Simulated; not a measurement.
# The cost of calculations on Ti3C2H2O2

The system is a sheet of composition Ti3C2H2O2. A run at the HSE06 level (9 atoms, 9×9×1 k mesh) took 71 s, on 8 threads of an Intel Xeon Platinum 8259CL (Cascade Lake). Every run below took under five minutes.

Cell: 9 atoms, edges of 3.088, 3.088 and 41.800 Å, angles of 90°, 90° and 120°. Single points, computed with an electronic-structure code. Settings: no spin polarisation. Each one ran with 8 threads of an Intel Xeon Platinum 8259CL (Cascade Lake).

| Method | Basis | k mesh | Gap (eV) | Wall time | Notes |
| --- | --- | --- | --- | --- | --- |
| PBE | PAW, 420 eV | 14×14×1 | none | 5.3 s |  |
| r²SCAN | PAW, 500 eV | 14×14×1 | none | 15 s | also fields on a grid |
| HSE06 | PAW, 420 eV | 9×9×1 | none | 71 s |  |

No ratio to PBE is drawn for r²SCAN or HSE06, since the runs differ in settings.

The HSE06 run was launched with `dft run input.yaml --threads 8 --pin off --max-ram 24576MiB --backend cpu --events-out ev --progress --plain --runs-dir out`.

Times are wall-clock times, each measured once on a shared host, where other jobs can slow it. The times of the program are those of a development build of December 2026. Results belong to these settings; their convergence is not shown here.
